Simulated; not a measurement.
HfB4H16 at 2 levels of theory: results, times and hardware

The system is a periodic cell of composition HfB4H16. A relaxation of cell and atoms at the r²SCAN level (21 atoms, 4×4×4 k mesh) finished in 3.5 min, on 1 thread of an Arm Neoverse N1. Every run below took under five minutes.

Starting cell: 21 atoms, space group P-43m, edges of 5.983 Å, angles of 90°, 10.20 Å³ per atom. Relaxations of cell and atoms, run with an electronic-structure code. Settings: a 4×4×4 k mesh; no spin polarisation.

Method  Basis        Relaxed volume (Å³/atom)  Gap (eV)  Wall time  Hardware
PBE     PAW, 420 eV  11.96                     5.92      88 s       1 thread, Arm Neoverse V1
r²SCAN  PAW, 500 eV  9.93                      6.11      3.5 min    1 thread, Arm Neoverse N1

No ratio is drawn from the two times, since the runs differ in hardware and settings.

The r²SCAN run was launched with:
    dft run input.yaml --threads 1 --pin off --max-ram 2560MiB --backend cpu --events-out ev --progress --plain --runs-dir out

Each time is the wall time of a single run on a host shared with other jobs, which makes it rough. The program was a development build of December 2026, and later builds may differ in speed. Gaps are read on the k mesh, which can miss the band edges. Results belong to these settings; their convergence is not shown here.
